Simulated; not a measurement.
# The cost of calculations on Ga2SbN

The system is a crystal of composition Ga2SbN. A run at the HSE06 level (4 atoms, 6×6×2 k mesh) finished in 47 s, on 4 threads of an Arm Neoverse N1.

Cell: 4 atoms, space group P3m1, edges of 3.691, 3.691 and 6.516 Å, angles of 90°, 90° and 120°, 19.22 Å³ per atom. Single points with forces and stress, run with an electronic-structure code. Settings: no spin polarisation.

| Method | Basis | k mesh | Gap (eV) | Pressure (GPa) | Largest force (eV/Å) | Wall time | Hardware | Notes |
| --- | --- | --- | --- | --- | --- | --- | --- | --- |
| PBE | PAW, 420 eV | 6×6×4 | none | 3.0 | 0.460 | 3.6 s | 4 threads, Arm Neoverse N1 | also fields on a grid |
| r²SCAN | PAW, 500 eV | 12×12×4 | none | 0.0 | 0.001 | 20 s | 2 threads, Arm Neoverse V1 | also bands on a path |
| HSE06 | PAW, 420 eV | 6×6×2 | none | −0.6 | 0.187 | 47 s | 4 threads, Arm Neoverse N1 | also fields on a grid |

No ratio to PBE is drawn for r²SCAN or HSE06, since the runs differ in hardware or settings.

Starting cell: 4 atoms, space group P3m1, edges of 3.717, 3.717 and 6.651 Å, angles of 90°, 90° and 120°, 19.89 Å³ per atom. Relaxation of cell and atoms, run with an electronic-structure code. Further output: fields on a grid. Settings: plane waves to 500 eV with PAW; a 12×12×4 k mesh; no spin polarisation. r²SCAN took 1.7 min on 2 threads of an Arm Neoverse V1. Result: relaxed volume 19.22 Å³/atom, no gap.

The HSE06 run was launched with `dft run input.yaml --threads 4 --pin off --max-ram 3686MiB --backend cpu --events-out ev --progress --plain --runs-dir out`.

Each time is the wall time of a single run on a host shared with other jobs, which makes it rough. The times of the program are those of a development build of December 2026. The 6×6×2 mesh is coarse, and a denser one would cost more. Results belong to these settings; their convergence is not shown here.
